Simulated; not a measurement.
What LDA and CCSD(T) cost for C2H4ClGaO

C2H4ClGaO (SMILES OC(Cl)=[CH][GaH2]) has 9 atoms, and is taken here as neutral and with spin multiplicity 1. A run at the CCSD(T)/def2-TZVPP level (239 basis functions) needed 90 s, on 4 threads of an Intel Xeon at 2.8 GHz. Every run below took under five minutes.

Neighbour distances include: Ga–C 1.93 Å, C–Cl 1.74 Å, C–O 1.34 Å, C–C 1.33 Å. Single points, computed with an electronic-structure code. Each one ran with 4 threads of an Intel Xeon at 2.8 GHz.

Method      Basis                       Energy (hartree)  Correlation energy (hartree)  HOMO–LUMO gap (eV)  Dipole (D)  Wall time  Notes
LDA         def2-TZVPP (239 functions)  −2533.16536       –                             3.59                –           1.1 s
revPBE-D4   def2-TZVPP (239 functions)  −2538.69140       –                             3.70                –           1.7 s
B97M-V      def2-TZVPP (239 functions)  −2538.43190       –                             3.98                –           6.0 s
r²SCAN-D4   def2-TZVPP (239 functions)  −2538.81597       –                             4.07                1.88        3.6 s      also forces
HSE06-D4    def2-TZVPP (239 functions)  −2538.34755       –                             4.78                –           2.9 s
PBE0-D4     def2-TZVPP (239 functions)  −2538.36398       –                             5.54                –           2.6 s
r²SCAN0-D4  def2-TZVPP (239 functions)  −2538.76319       –                             5.82                –           3.8 s
B2PLYP      def2-TZVPP (239 functions)  −2538.32136       –                             –                   –           4.4 s      17 frozen orbitals
MP2         def2-QZVPP (450 functions)  −2537.05459       −1.28612                      –                   –           18 s       17 frozen orbitals
RPA@PBE     def2-TZVPP (239 functions)  −2537.18164       −1.55094                      –                   –           3.9 s      17 frozen orbitals
CCSD(T)     def2-TZVPP (239 functions)  −2536.75928       −1.05096                      –                   –           90 s       17 frozen orbitals

With matching settings and hardware, B2PLYP/def2-TZVPP took about 3.8 times as long as LDA/def2-TZVPP, RPA@PBE/def2-TZVPP about 3.4 times and CCSD(T)/def2-TZVPP about 78 times. No ratio to LDA/def2-TZVPP is drawn for r²SCAN-D4/def2-TZVPP or MP2/def2-QZVPP, since the runs differ in settings.

The CCSD(T)/def2-TZVPP run was launched with:
    dft run in.yaml --threads 4 --pin off --events-out ev --progress --plain --max-ram 10444MiB

Times are wall-clock times, each measured once on a shared host, where other jobs can slow it. The times of the program are those of a development build of December 2026. Unless noted, its times include a search for a lower state from other starts. The results hold for the settings shown, and need not be converged.
